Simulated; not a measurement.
# GaN2H: results and run times by method

GaN2H has 4 atoms, and is taken here with a charge of +1 and with spin multiplicity 4, which need not be its ground state. A run at the CCSDT(Q)/cc-pVDZ level (60 basis functions) needed 2.1 min, on 1 thread of an Arm Neoverse V2.

Neighbour distances: Ga–N 1.93 Å, N–N 1.22 Å, N–H 1.03 Å. Single points, run with an electronic-structure code. Each one ran with 1 thread of an Arm Neoverse V2.

| Method | Basis | Energy (hartree) | Correlation energy (hartree) | Wall time | Notes |
| --- | --- | --- | --- | --- | --- |
| PBE | cc-pVDZ (60 functions) | −2034.09962 | – | 1.8 s | unrestricted |
| r²SCAN | cc-pVDZ (60 functions) | −2034.43983 | – | 4.5 s | unrestricted; also forces |
| HF | cc-pVDZ (60 functions) | −2032.32319 | – | 4.5 s | unrestricted |
| B3LYP | cc-pVDZ (60 functions) | −2034.55029 | – | 2.4 s | unrestricted |
| r²SCANh | cc-pVDZ (60 functions) | −2034.41907 | – | 4.2 s | unrestricted |
| ωB97X-V | cc-pVDZ (60 functions) | −2034.27529 | – | 11 s | unrestricted |
| B2PLYP | cc-pVDZ (60 functions) | −2033.99014 | – | 4.5 s | 16 frozen orbitals; unrestricted |
| MP2 | cc-pVDZ (60 functions) | −2032.65825 | −0.35010 | 10 s | 16 frozen orbitals; restricted open-shell |
| RPA@PBE | cc-pVDZ (60 functions) | −2032.82948 | −0.55745 | 3.6 s | 16 frozen orbitals; unrestricted |
| SC-NEVPT2(7,6) | STO-3G (29 functions) | −2008.92902 | – | 2.1 s | frozen core; restricted open-shell |
| BCCD(T) | cc-pVDZ (60 functions) | −2032.68821 | −0.38006 | 17 s | 16 frozen orbitals; restricted open-shell |
| CCSDT | 6-31G (49 functions) | −2032.23152 | −0.25561 | 50 s | 16 frozen orbitals; unrestricted |
| CCSDT(Q) | cc-pVDZ (60 functions) | −2032.69269 | −0.36949 | 2.1 min | 16 frozen orbitals; unrestricted |

No ratio to PBE/cc-pVDZ is drawn for the higher levels, because of different settings or searches for a lower state. MP2/cc-pVDZ gives 92 % of the correlation energy of BCCD(T)/cc-pVDZ. The T1 diagnostic reaches 0.070, so coupled cluster is less dependable here than usual.

The CCSDT(Q)/cc-pVDZ run was launched with `dft run in.yaml --threads 1 --pin off --events-out ev --progress --plain --max-ram 2393MiB`.

Times are wall-clock times, each measured once on a host shared with other jobs, which makes it rough. The times of the program are those of a development build of December 2026. Unless noted, its times include a search for a lower state from other starts. Results belong to these settings; their convergence is not shown here.
